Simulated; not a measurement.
# The cost of calculations on C6H6BN

C6H6BN has 14 atoms, and is taken here as neutral and with spin multiplicity 1. A run at the CCSD(T)/def2-SVP level (142 basis functions) needed 21 s, on 2 threads of an Intel Xeon 6975P-C (Granite Rapids).

Neighbour distances include: C–N 1.16 Å, C–C 1.39 to 1.47 Å, B–C 1.64 to 1.91 Å, C–H 1.09 Å. Single points, computed with an electronic-structure code. Hardware for each run: 2 threads of an Intel Xeon 6975P-C (Granite Rapids).

| Method | Basis | Energy (hartree) | Correlation energy (hartree) | Wall time | Notes |
| --- | --- | --- | --- | --- | --- |
| MP2 | def2-TZVPP (332 functions) | −311.11686 | −1.24412 | 13 s | 8 frozen orbitals |
| CCSD(T) | def2-SVP (142 functions) | −310.64895 | −1.11870 | 21 s | 8 frozen orbitals |

No ratio is drawn from the two times, since the runs differ in settings.

Another geometry was used too. Neighbour distances include: C–N 1.15 Å, C–C 1.38 to 1.48 Å, B–C 1.64 to 1.85 Å, C–H 1.07 to 1.08 Å. Single point, run with an electronic-structure code. Settings: def2-SVP (142 functions); no search from other starts. r²SCAN-D4 took 1.8 s on 2 threads of an Intel Xeon 6975P-C (Granite Rapids). Result: energy −311.36193 hartree, HOMO–LUMO gap 3.51 eV.

The CCSD(T)/def2-SVP run was launched with `dft run input.yaml --threads 2 --pin off --max-ram 5220MiB --events-out events.jsonl --progress --plain --runs-dir runs`.

Each time is the wall time of a single run on a shared host, where other jobs can slow it. The times of the program are those of a development build of December 2026. Unless noted, its times include a search for a lower state from other starts. Results belong to these settings; their convergence is not shown here.
